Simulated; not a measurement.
# What PBE and HSE06 cost for Cd27BTe26

The system is a supercell of composition Cd27BTe26. A run at the HSE06 level (54 atoms, 1×1×1 shifted k mesh) finished in 3.1 min, on one NVIDIA H100 GPU and 2 threads of an AMD EPYC 7R13 (Zen 3), building on an earlier run. Every run below took under five minutes.

Cell: 54 atoms, edges of 13.908 Å, angles of 60°, 35.23 Å³ per atom. Single points with forces, run with an electronic-structure code. Settings: spin-polarised; total moment held. Each one ran with one NVIDIA H100 GPU and 2 threads of an AMD EPYC 7R13 (Zen 3).
- PBE (plane waves to 420 eV with PAW (an earlier set); 1×1×1 shifted mesh; started from an earlier run): 6.8 s; gap 0.13 eV, largest force 0.015 eV/Å, net moment 3.00 μB
- r²SCAN (plane waves to 500 eV with PAW (an earlier set); 2×2×2 shifted mesh): 30 s; gap 0.18 eV, largest force 0.280 eV/Å, net moment 3.00 μB
- HSE06 (plane waves to 420 eV with PAW (an earlier set); 1×1×1 shifted mesh; started from an earlier run; also populations, field gradients and analysis of states): 3.1 min; largest force 0.424 eV/Å

No ratio to PBE is drawn for r²SCAN or HSE06, since the runs differ in settings. At one k point in this cell, the results of HSE06 may be off.

Each time is the wall time of a single run on a shared host, where other jobs can slow it. Other jobs may have used the GPU too. The program was a development build of December 2026, and later builds may differ in speed. With spin, its times can include a search for a lower state. Gaps lie between the cell's highest filled and lowest empty level on the k mesh. Results belong to these settings; their convergence is not shown here.
